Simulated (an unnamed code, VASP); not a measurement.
# ZrTiO4 at 5 levels of theory: results, times and hardware

The system is a crystal of composition ZrTiO4. A run at the HSE06 level (6 atoms, 4×4×4 k mesh) took 51 s in the unnamed code, on 4 threads of an Intel Xeon Platinum 8259CL (Cascade Lake).

Cell: 6 atoms, space group P-4m2, edges of 3.490, 3.490 and 5.208 Å, angles of 90°, 10.58 Å³ per atom. Single points with forces, stress and bands on a path, run with the unnamed code. Settings: no spin polarisation. Hardware for each run: 4 threads of an Intel Xeon Platinum 8259CL (Cascade Lake).
- PBE (plane waves to 420 eV with PAW; 8×8×6 mesh): 4.4 s; gap 2.43 eV, pressure 4.7 GPa, largest force 0.053 eV/Å
- r²SCAN (plane waves to 500 eV with PAW; 8×8×6 mesh): 7.1 s; gap 2.81 eV, pressure 0.0 GPa, largest force 0.000 eV/Å
- HSE06 (plane waves to 420 eV with PAW; 4×4×4 mesh): 51 s; gap 3.95 eV, pressure −2.9 GPa, largest force 0.097 eV/Å
- PBE0 (plane waves to 420 eV with PAW; 4×4×4 mesh): 52 s; gap 4.70 eV, pressure −2.9 GPa, largest force 0.101 eV/Å

No ratio to PBE is drawn for r²SCAN, HSE06 or PBE0, since the runs differ in settings.

Starting cell: 6 atoms, space group P-4m2, edges of 3.513, 3.513 and 5.282 Å, angles of 90°, 10.86 Å³ per atom. Relaxations of cell and atoms, run with VASP 6.6.1. Settings: a 6×6×4 k mesh; no spin polarisation. Each run used 1 MPI rank on an Intel Xeon.
- PBEsol (plane waves to 600 eV with PAW (O, Ti_sv, Zr_sv)): relaxed volume 10.39 Å³/atom, gap 2.37 eV
- r²SCAN (plane waves to 660 eV with PAW (O, Ti_sv, Zr_sv)): relaxed volume 10.56 Å³/atom, gap 2.81 eV

The HSE06 run was launched with `dft run input.yaml --threads 4 --pin off --max-ram 6451MiB --backend cpu --events-out ev --progress --plain --runs-dir out`.

Times are wall-clock times, each measured once on a shared host, where other jobs can slow it. The times of the unnamed code are those of a development build of December 2026. Gaps are read on the k mesh, which can miss the band edges. Results belong to these settings; their convergence is not shown here.
